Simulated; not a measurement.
# In9Sb10H26 at 3 levels of theory: results, times and hardware

In9Sb10H26 has 45 atoms, and is taken here as neutral and with spin multiplicity 2. A run at the PBE0-D4/def2-SVP level (624 basis functions) finished in 16 s, on one NVIDIA H100 GPU and 4 threads of an AMD EPYC 7R13 (Zen 3). Every run below took under a minute.

Neighbour distances: In–Sb 2.81 to 2.98 Å, Sb–H 1.70 to 1.71 Å, In–H 1.71 to 1.74 Å. Single points, run with an electronic-structure code. Settings: def2-SVP (624 functions); unrestricted; no search from other starts; density fitting; core potential. Each one ran with one NVIDIA H100 GPU and 4 threads of an AMD EPYC 7R13 (Zen 3).

| Method | Energy (hartree) | Wall time | Notes |
| --- | --- | --- | --- |
| PBE-D4 | −4129.55834 | 6.5 s | started from an earlier run |
| revPBE-D4 | −4130.59592 | 7.5 s | started from an earlier run |
| PBE0-D4 | −4129.71705 | 16 s |  |

No ratio to PBE-D4 is drawn for PBE0-D4, since the runs differ in settings.

The PBE0-D4 run was launched with `dft run in.yaml --threads 4 --pin off --events-out ev --progress --plain --max-ram 41984MiB --backend cuda --devices 0, --max-vram 37GiB`.

Times are wall-clock times, each measured once on a shared host, where other jobs can slow it. Other jobs may have used the GPU too. The times of the program are those of a development build of December 2026. The results hold for the settings shown, and need not be converged.
